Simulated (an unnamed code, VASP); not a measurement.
# Timings for Sc3GaN4: PBE, HSE06 and more

The system is a crystal of composition Sc3GaN4. A run at the HSE06 level (8 atoms, 6×6×2 k mesh) finished in 1.7 min in the unnamed code, on 4 threads of an Arm Neoverse V2.

Cell: 8 atoms, space group P-6m2, edges of 3.645, 3.645 and 8.902 Å, angles of 90°, 90° and 120°, 12.81 Å³ per atom. Single points with forces, stress and bands on a path, run with the unnamed code. Settings: no spin polarisation. Each one ran with 4 threads of an Arm Neoverse V2.
- PBE (plane waves to 420 eV with PAW; 12×12×4 mesh): 11 s; gap 1.35 eV, pressure 2.6 GPa, largest force 0.144 eV/Å
- r²SCAN (plane waves to 500 eV with PAW; 12×12×4 mesh): 16 s; gap 1.74 eV, pressure 0.0 GPa, largest force 0.002 eV/Å
- HSE06 (plane waves to 420 eV with PAW; 6×6×2 mesh): 1.7 min; gap 2.50 eV, pressure −1.0 GPa, largest force 0.013 eV/Å
- PBE0 (plane waves to 420 eV with PAW; 6×6×2 mesh): 1.8 min; gap 3.17 eV, pressure −1.0 GPa, largest force 0.015 eV/Å

No ratio to PBE is drawn for r²SCAN, HSE06 or PBE0, since the runs differ in settings.

Starting cell: 8 atoms, space group P-6m2, edges of 3.661, 3.661 and 8.969 Å, angles of 90°, 90° and 120°, 13.01 Å³ per atom. Relaxation of cell and atoms, run with VASP 6.6.1. Settings: plane waves to 660 eV with PAW (Ga_d, N, Sc_sv); a 12×12×4 k mesh; no spin polarisation; r²SCAN. Result: relaxed volume 12.90 Å³/atom, gap 1.74 eV.

r²SCAN includes a first relaxation with PBE.

The HSE06 run was launched with `dft run input.yaml --threads 4 --pin off --max-ram 6451MiB --backend cpu --events-out ev --progress --plain --runs-dir out`.

Times are wall-clock times, each measured once on a shared host, where other jobs can slow it. The unnamed code was a development build of December 2026, and later builds may differ in speed. Gaps are read on the k mesh, which can miss the band edges. The results hold for the settings shown, and need not be converged.
